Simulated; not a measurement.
# What PBEsol and HSE06 cost for ZrIn31O48

The system is a supercell of composition ZrIn31O48 with a charge of −1 per cell. A run at the HSE06 level (80 atoms, 1×1×1 shifted k mesh) needed 25 s, on one NVIDIA GB200 GPU and 8 threads of an Arm Neoverse V2. Every run below took under a minute.

Cell: 80 atoms, edges of 10.161 Å, angles of 90°, 13.12 Å³ per atom. Single point with forces, populations and analysis of states, computed with an electronic-structure code. Settings: plane waves to 420 eV with PAW; a 1×1×1 shifted k mesh; no spin polarisation; symmetry off. HSE06 took 25 s on one NVIDIA GB200 GPU and 8 threads of an Arm Neoverse V2. Result: gap 1.59 eV, largest force 0.057 eV/Å.

At one k point in this cell, the results of HSE06 may be off.

Starting cell: 80 atoms, edges of 10.161 Å, angles of 90°, 13.12 Å³ per atom. Its atoms' positions may differ from those above. Relaxation of the atoms, computed with an electronic-structure code. Further output: populations. Settings: plane waves to 420 eV with PAW; a 1×1×1 shifted k mesh; no spin polarisation; symmetry off. PBEsol took 5.0 s on one NVIDIA GB200 GPU and 8 threads of an Arm Neoverse V2. Result: gap 1.33 eV.

The HSE06 run was launched with `dft run in.yaml --threads 8 --pin off --max-ram 118750MiB --runs-dir r --events-out ev --progress --plain --backend cuda --devices 0, --max-vram 170GiB`.

Each time is the wall time of a single run on a shared host, where other jobs can slow it. Other jobs may have used the GPU too. The program was a development build of December 2026, and later builds may differ in speed. Gaps lie between the cell's highest filled and lowest empty level on the k mesh. Results belong to these settings; their convergence is not shown here.
